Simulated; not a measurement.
# Timings for GaP: PBE and HSE06

The system is a periodic cell of composition GaP. A run at the HSE06 level (64 atoms, 1×1×1 shifted k mesh) needed 34 s, on one NVIDIA GB300 GPU and 8 threads of an Arm Neoverse V2. Every run below took under a minute.

Cell: 64 atoms, space group P1, edges of 10.431, 10.431 and 10.877 Å, angles of 90°, 18.49 Å³ per atom. Single points with forces, populations and analysis of states, computed with an electronic-structure code. Settings: plane waves to 420 eV with PAW; a 1×1×1 shifted k mesh; no spin polarisation; symmetry off. Each run used one NVIDIA GB300 GPU and 8 threads of an Arm Neoverse V2.
- PBE: 3.9 s; gap 1.65 eV, largest force 4.634 eV/Å
- HSE06: 34 s; gap 2.38 eV, largest force 4.800 eV/Å

No ratio is drawn from the two times, because of a GPU on a shared host. From PBE to HSE06 the gap goes from 1.65 to 2.38 eV. The forces show that the atoms are well away from equilibrium.

The HSE06 run was launched with `dft run in.yaml --threads 8 --pin off --max-ram 76000MiB --runs-dir r --events-out ev --progress --plain --backend cuda --devices 0,`.

Each time is the wall time of a single run on a host shared with other jobs, which makes it rough. Other jobs may have used the GPU too. The program was a development build of December 2026, and later builds may differ in speed. Gaps are read on the k mesh, which can miss the band edges. The results hold for the settings shown, and need not be converged.
